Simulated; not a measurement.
What LDA and CCSD(T) cost for C6H16Cl2GeN2

C6H16Cl2GeN2 (SMILES CC[N](C)[Ge]([Cl])([Cl])[N](C)CC) has 27 atoms, and is taken here as neutral and with spin multiplicity 1. A run at the CCSD(T)/def2-TZVPP level (604 basis functions) finished in 1.9 min, on one NVIDIA H100 GPU and 11 threads of an AMD EPYC 7R13 (Zen 3). Every run below took under five minutes.

Neighbour distances include: Ge–Cl 2.16 Å, Ge–N 1.80 to 1.82 Å, C–N 1.45 to 1.46 Å, C–C 1.51 to 1.52 Å. Single points, computed with an electronic-structure code. Hardware for each run: one NVIDIA H100 GPU and 11 threads of an AMD EPYC 7R13 (Zen 3).

Method      Basis                        Energy (hartree)  Correlation energy (hartree)  HOMO–LUMO gap (eV)  Dipole (D)  Wall time  Notes
LDA         def2-TZVPP (604 functions)   −3336.18176       –                             3.98                –           5.5 s
revPBE-D4   def2-TZVPP (604 functions)   −3345.08018       –                             4.19                –           4.7 s
B97M-V      def2-TZVPP (604 functions)   −3344.81598       –                             4.88                –           8.5 s
r²SCAN-D4   def2-TZVPP (604 functions)   −3345.17940       –                             4.66                2.61        9.0 s      also forces
HSE06-D4    def2-TZVPP (604 functions)   −3344.45382       –                             5.70                –           16 s
PBE0-D4     def2-TZVPP (604 functions)   −3344.49088       –                             6.48                –           7.5 s
r²SCANh-D4  def2-TZVPP (604 functions)   −3345.15625       –                             5.52                –           12 s
B2PLYP      def2-TZVPP (604 functions)   −3344.50415       –                             –                   –           16 s       27 frozen orbitals
MP2         def2-QZVPP (1165 functions)  −3342.64065       −2.50909                      –                   –           22 s       27 frozen orbitals
RPA@PBE     def2-TZVPP (604 functions)   −3343.34723       −3.43597                      –                   –           5.5 s      27 frozen orbitals
CCSD(T)     def2-TZVPP (604 functions)   −3342.35033       −2.30181                      –                   –           1.9 min    27 frozen orbitals

No ratio to LDA/def2-TZVPP is drawn for the higher levels, because of different settings or a GPU on a shared host.

The CCSD(T)/def2-TZVPP run was launched with:
    dft run in.yaml --threads 11 --pin off --events-out ev --progress --plain --max-ram 174080MiB --backend cuda --devices 0, --max-vram 75GiB

Each time is the wall time of a single run on a host shared with other jobs, which makes it rough. The times of the program are those of a development build of December 2026. Unless noted, its times include a search for a lower state from other starts. Results belong to these settings; their convergence is not shown here.
